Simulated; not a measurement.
# What PBE and MP2 cost for W3Si7

W3Si7 has 10 atoms, and is taken here with a charge of −1 and with spin multiplicity 4, which need not be its ground state. A run at the MP2/def2-SVPD level (273 basis functions) took 1.9 min, on 4 threads of an Arm Neoverse V2, building on an earlier run. Every run below took under five minutes.

Neighbour distances: W–W 3.15 to 3.64 Å, W–Si 2.40 to 2.79 Å, Si–Si 2.33 to 2.71 Å. Single points, run with an electronic-structure code. Settings: unrestricted; no search from other starts; core potential; started from an earlier run. Each run used 4 threads of an Arm Neoverse V2.

| Method | Basis | Energy (hartree) | Correlation energy (hartree) | Wall time | Notes |
| --- | --- | --- | --- | --- | --- |
| PBE-D4 | def2-SVP (222 functions) | −2226.31685 | – | 21 s |  |
| B97M-V | def2-SVP (222 functions) | −2226.59168 | – | 89 s |  |
| r²SCAN-D4 | def2-SVP (222 functions) | −2227.06393 | – | 61 s |  |
| B3LYP-D4 | def2-SVP (222 functions) | −2227.28397 | – | 36 s |  |
| PBE0-D4 | def2-SVP (222 functions) | −2226.26374 | – | 39 s |  |
| MP2 | def2-SVPD (273 functions) | −2222.60776 | −1.80175 | 1.9 min | 35 frozen orbitals |

No ratio to PBE-D4/def2-SVP is drawn for the higher levels, because of different settings or a start from an earlier run. ⟨S²⟩ of the unrestricted determinant reaches 7.76, against 3.75 for a pure spin state.

The MP2/def2-SVPD run was launched with `dft run in.yaml --threads 4 --pin off --events-out ev --progress --plain --max-ram 6963MiB`.

Each time is the wall time of a single run on a shared host, where other jobs can slow it. The times of the program are those of a development build of December 2026. Results belong to these settings; their convergence is not shown here.
